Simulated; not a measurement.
How long does HSE06 take for W17Se37?

The system is a supercell of composition W17Se37. A run at the HSE06 level (54 atoms, 1×1×1 shifted k mesh) needed 75 s, on one NVIDIA H100 GPU and 2 threads of an AMD EPYC 7R13 (Zen 3), building on an earlier run. Every run below took under five minutes.

Cell: 54 atoms, edges of 9.750, 9.750 and 12.826 Å, angles of 90°, 90° and 120°, 19.55 Å³ per atom. Single points with forces, run with an electronic-structure code. Settings: a 1×1×1 shifted k mesh; no spin polarisation. Each run used one NVIDIA H100 GPU and 2 threads of an AMD EPYC 7R13 (Zen 3).

Method  Basis                         Gap (eV)  Largest force (eV/Å)  Wall time  Notes
PBE     PAW (an earlier set), 550 eV  0.62      0.005                 6.3 s
r²SCAN  PAW (an earlier set), 500 eV  0.73      0.416                 6.4 s
HSE06   PAW (an earlier set), 420 eV  –         0.599                 75 s       started from an earlier run; also populations and analysis of states

No ratio to PBE is drawn for r²SCAN or HSE06, since the runs differ in settings. At one k point in this cell, the results of HSE06 may be off.

Times are wall-clock times, each measured once on a shared host, where other jobs can slow it. Other jobs may have used the GPU too. The times of the program are those of a development build of December 2026. Gaps lie between the cell's highest filled and lowest empty level on the k mesh. The 1×1×1 mesh is coarse, and a denser one would cost more. Results belong to these settings; their convergence is not shown here.
